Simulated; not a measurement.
# What PBE and CCSD(T) cost for NiH4O2I2

NiH4O2I2 has 9 atoms, and is taken here as neutral and with spin multiplicity 1. A run at the CCSD(T)/def2-SVP level (131 basis functions) needed 61 s, on 4 threads of an Intel Xeon Platinum 8488C (Sapphire Rapids), building on an earlier run. Every run below took under five minutes.

Neighbour distances: Ni–I 2.53 Å, Ni–O 1.90 Å, O–H 0.98 Å. Single points, computed with an electronic-structure code. Settings: no search from other starts; core potential; started from an earlier run. Hardware for each run: 4 threads of an Intel Xeon Platinum 8488C (Sapphire Rapids).

| Method | Basis | Energy (hartree) | Correlation energy (hartree) | HOMO–LUMO gap (eV) | Wall time | Notes |
| --- | --- | --- | --- | --- | --- | --- |
| BLYP-D4 | def2-TZVP (231 functions) | −2256.78421 | – | 0.72 | 3.7 s |  |
| PBE-D4 | def2-TZVP (231 functions) | −2256.40501 | – | 0.67 | 3.6 s |  |
| B97M-V | def2-TZVP (231 functions) | −2256.40751 | – | 1.33 | 11 s |  |
| r²SCAN-D4 | def2-TZVP (231 functions) | −2256.96274 | – | 1.05 | 6.0 s |  |
| HF | def2-TZVP (231 functions) | −2252.37940 | – | 11.62 | 13 s |  |
| HSE06-D4 | def2-TZVP (231 functions) | −2256.41959 | – | 2.77 | 8.0 s |  |
| LC-ωPBE | def2-TZVP (231 functions) | −2256.58873 | – | 7.89 | 6.5 s |  |
| PBE0-D4 | def2-TZVP (231 functions) | −2256.43431 | – | 3.54 | 7.0 s |  |
| MP2 | def2-TZVP (231 functions) | −2254.48381 | −2.10439 | – | 13 s | 15 frozen orbitals |
| CCSD(T) | def2-SVP (131 functions) | −2253.05375 | −1.07867 | – | 61 s | 15 frozen orbitals |

No ratio to PBE-D4/def2-TZVP is drawn for the higher levels, because of different settings or a start from an earlier run.

The CCSD(T)/def2-SVP run was launched with `dft run in.yaml --threads 4 --pin off --events-out ev --progress --plain --max-ram 8704MiB`.

Times are wall-clock times, each measured once on a shared host, where other jobs can slow it. The program was a development build of December 2026, and later builds may differ in speed. The results hold for the settings shown, and need not be converged.
